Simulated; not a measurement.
# The cost of calculations on C4H4F2N2O

C4H4F2N2O (SMILES OCn1cnc(F)c1F) has 13 atoms, and is taken here as neutral and with spin multiplicity 1. A run at the r²SCAN-D4/def2-SVP level (146 basis functions) needed 1.7 s, on 4 threads of an Arm Neoverse V2.

Neighbour distances include: C–F 1.33 Å, C–O 1.39 Å, C–N 1.30 to 1.45 Å, C–C 1.37 Å. Single points, computed with an electronic-structure code. Each run used 4 threads of an Arm Neoverse V2.

| Method | Basis | Energy (hartree) | Wall time | Notes |
| --- | --- | --- | --- | --- |
| r²SCAN-D4 | def2-SVP (146 functions) | −538.53716 | 1.7 s | no search from other starts |
| HF | STO-3G (49 functions) | −529.30499 | 0.18 s |  |

No cost ratio is given, since the runs differ in settings.

The r²SCAN-D4/def2-SVP run was launched with `dft run input.yaml --threads 4 --pin off --max-ram 7830MiB --events-out events.jsonl --progress --plain --runs-dir runs`.

Times are wall-clock times, each measured once on a host shared with other jobs, which makes it rough. The times of the program are those of a development build of December 2026. Unless noted, its times include a search for a lower state from other starts. Results belong to these settings; their convergence is not shown here.
